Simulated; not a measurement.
How long does B3LYP take for Ge2H5F?

Ge2H5F has 8 atoms, and is taken here as neutral and with spin multiplicity 1. A geometry optimisation at the B3LYP-D4/def2-mTZVP level (106 basis functions) finished in 76 s, on 2 threads of an Arm Neoverse V1.

Neighbour distances at the start: Ge–F 1.79 Å, Ge–H 1.54 to 1.62 Å. No bond of normal length joins GeHF and GeH4, which come within 2.75 Å. Geometry optimisation, run with an electronic-structure code. Settings: def2-mTZVP (106 functions). B3LYP-D4 took 76 s on 2 threads of an Arm Neoverse V1. Result: energy −4256.98814 hartree, dipole 2.36 D.

Neighbour distances at the start: Ge–F 1.78 Å, Ge–H 1.54 to 1.63 Å. No bond of normal length joins GeHF and GeH4, which come within 2.74 Å. Geometry optimisation, run with an electronic-structure code. Settings: def2-SVP (103 functions). PBE took 7.5 s on 2 threads of an Intel Xeon 6975P-C (Granite Rapids). Result: energy −4255.49762 hartree, dipole 2.29 D.

The B3LYP-D4/def2-mTZVP run was launched with:
    dft run input.yaml --threads 2 --pin off --max-ram 3072MiB --backend cpu --events-out ev --progress --plain --runs-dir out

Each time is the wall time of a single run on a host shared with other jobs, which makes it rough. The program was a development build of December 2026, and later builds may differ in speed. Unless noted, its times include a search for a lower state from other starts. The results hold for the settings shown, and need not be converged.
